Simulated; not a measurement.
# How long does CCSD(T) take for C2H2BMg?

C2H2BMg (SMILES [BH]1[C]2[CH+][Mg-]12) has 6 atoms, and is taken here as neutral and with spin multiplicity 2. A run at the CCSD(T)/def2-SVP level (70 basis functions) finished in 13 s, on 2 threads of an Arm Neoverse N1. Every run below took under a minute.

Neighbour distances include: Mg–C 2.18 to 2.28 Å, Mg–B 2.53 Å, C–C 1.31 Å, B–C 1.40 Å. Single points, run with an electronic-structure code. Settings: unrestricted. Hardware for each run: 2 threads of an Arm Neoverse N1.

| Method | Basis | Energy (hartree) | Correlation energy (hartree) | Wall time | Notes |
| --- | --- | --- | --- | --- | --- |
| MP2 | def2-TZVPP (153 functions) | −301.68649 | −0.57484 | 13 s | 4 frozen orbitals |
| CCSD(T) | def2-SVP (70 functions) | −301.31998 | −0.39774 | 13 s | 4 frozen orbitals |

No cost ratio is given, since the runs differ in settings.

The CCSD(T)/def2-SVP run was launched with `dft run input.yaml --threads 2 --pin off --max-ram 4350MiB --events-out events.jsonl --progress --plain --runs-dir runs`.

Times are wall-clock times, each measured once on a shared host, where other jobs can slow it. The times of the program are those of a development build of December 2026. Unless noted, its times include a search for a lower state from other starts. Results belong to these settings; their convergence is not shown here.
